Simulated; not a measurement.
# Timings for SnPH4SF: LDA, CCSD(T) and more

SnPH4SF (SMILES [F][SnH2][PH]S) has 8 atoms, and is taken here as neutral and with spin multiplicity 1. A run at the CCSD(T)/def2-TZVPP level (221 basis functions) finished in 42 s, on 4 threads of an AMD EPYC 9R45 (Zen 5).

Neighbour distances include: Sn–P 2.50 Å, Sn–F 1.93 Å, P–S 2.12 Å, Sn–H 1.70 to 1.71 Å. Single points, run with an electronic-structure code. Settings: core potential. Hardware for each run: 4 threads of an AMD EPYC 9R45 (Zen 5).

| Method | Basis | Energy (hartree) | Correlation energy (hartree) | HOMO–LUMO gap (eV) | Dipole (D) | Wall time | Notes |
| --- | --- | --- | --- | --- | --- | --- | --- |
| LDA | def2-TZVPP (221 functions) | −1052.57042 | – | 4.28 | – | 0.60 s |  |
| revPBE-D4 | def2-TZVPP (221 functions) | −1056.09638 | – | 4.40 | – | 0.85 s |  |
| B97M-V | def2-TZVPP (221 functions) | −1055.98284 | – | 4.93 | – | 3.2 s |  |
| r²SCAN-D4 | def2-TZVPP (221 functions) | −1056.18999 | – | 4.83 | 2.55 | 1.8 s | also forces |
| HSE06-D4 | def2-TZVPP (221 functions) | −1055.82811 | – | 5.60 | – | 1.5 s |  |
| PBE0-D4 | def2-TZVPP (221 functions) | −1055.84872 | – | 6.37 | – | 1.3 s |  |
| r²SCAN0-D4 | def2-TZVPP (221 functions) | −1056.13748 | – | 6.65 | – | 1.9 s |  |
| PBE-QIDH | def2-TZVPP (221 functions) | −1055.46054 | – | – | – | 2.4 s | 15 frozen orbitals |
| MP2 | def2-QZVPP (399 functions) | −1054.69948 | −1.17753 | – | – | 6.5 s | 15 frozen orbitals |
| RPA@PBE | def2-TZVPP (221 functions) | −1054.86160 | −1.43729 | – | – | 2.0 s | 15 frozen orbitals |
| CCSD(T) | def2-TZVPP (221 functions) | −1054.47392 | −0.98072 | – | – | 42 s | 15 frozen orbitals |

On like hardware and at like settings, PBE-QIDH/def2-TZVPP took about 0.75 times as long as B97M-V/def2-TZVPP, RPA@PBE/def2-TZVPP about 0.64 times and CCSD(T)/def2-TZVPP about 13 times. A ratio under one can come from fewer iterations or a quieter host. No ratio to B97M-V/def2-TZVPP is drawn for MP2/def2-QZVPP, since the runs differ in settings.

The CCSD(T)/def2-TZVPP run was launched with `dft run in.yaml --threads 4 --pin off --events-out ev --progress --plain --max-ram 10444MiB`.

Each time is the wall time of a single run on a host shared with other jobs, which makes it rough. The program was a development build of December 2026, and later builds may differ in speed. Unless noted, its times include a search for a lower state from other starts. Results belong to these settings; their convergence is not shown here.
